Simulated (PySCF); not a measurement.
# How long does B3LYP take for C3H6BrFSi?

C3H6BrFSi (SMILES CC(F)=C[SiH2]Br) has 12 atoms, and is taken here as neutral and with spin multiplicity 1. An NMR calculation at the B3LYP/pcSseg-1 level (163 basis functions) took 19 s in PySCF, on 1 thread of an Arm Neoverse V1. Every run below took under a minute.

Neighbour distances include: Si–Br 2.23 Å, Si–C 1.86 Å, C–F 1.35 Å, C–C 1.34 to 1.48 Å. NMR calculations, run with PySCF 2.14.0 (with in-house routines). Settings: pcSseg-1 (163 functions); density fitting. Each one ran with 1 thread of an Arm Neoverse V1.

| Method | Mean C shielding (ppm) | Mean H shielding (ppm) | HOMO–LUMO gap (eV) | Wall time |
| --- | --- | --- | --- | --- |
| OPBE | 90.1 | 27.57 | 5.09 | 24 s |
| PBE | 80.5 | 27.54 | 5.02 | 24 s |
| B3LYP | 77.6 | 27.81 | 6.72 | 19 s |
| LC-ωPBE | 85.0 | 27.79 | 12.08 | 33 s |
| PBE0 | 83.7 | 27.64 | 7.15 | 19 s |

On like hardware and at like settings, PBE0 took about 0.79 times as long as PBE. A ratio under one can come from fewer iterations or a quieter host.

Each time is the wall time of a single run on a host shared with other jobs, which makes it rough. The results hold for the settings shown, and need not be converged.
